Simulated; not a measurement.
# The cost of calculations on C2H6O2Si

C2H6O2Si has 11 atoms, and is taken here with a charge of +1 and with spin multiplicity 2. A run at the B3LYP5/6-31++G** level (130 basis functions) took 11 s, on 4 threads of an Arm Neoverse V1. Every run below took under a minute.

Neighbour distances include: Si–O 1.67 Å, C–O 1.33 to 1.36 Å, C–C 1.33 Å, Si–H 1.48 Å. Single point, run with an electronic-structure code. Settings: aug-pcseg-2 (372 functions); unrestricted. revPBE-D3(BJ)-ATM took 12 s on 4 threads of an Arm Neoverse V1. Result: energy −519.45828 hartree.

Another geometry was used too. Neighbour distances include: Si–O 1.63 Å, C–O 1.28 to 1.36 Å, C–C 1.36 Å, Si–H 1.34 to 1.54 Å. The geometry need not be a minimum. Single point, computed with an electronic-structure code. Settings: 6-31++G** (130 functions); restricted open-shell. B3LYP5 took 11 s on 4 threads of an Arm Neoverse V1. Result: energy −519.27324 hartree.

The B3LYP5/6-31++G** run was launched with `dft run in.yaml --threads 4 --pin off --events-out ev --progress --plain --max-ram 10444MiB`.

Each time is the wall time of a single run on a host shared with other jobs, which makes it rough. The program was a development build of December 2026, and later builds may differ in speed. Unless noted, its times include a search for a lower state from other starts. Results belong to these settings; their convergence is not shown here.
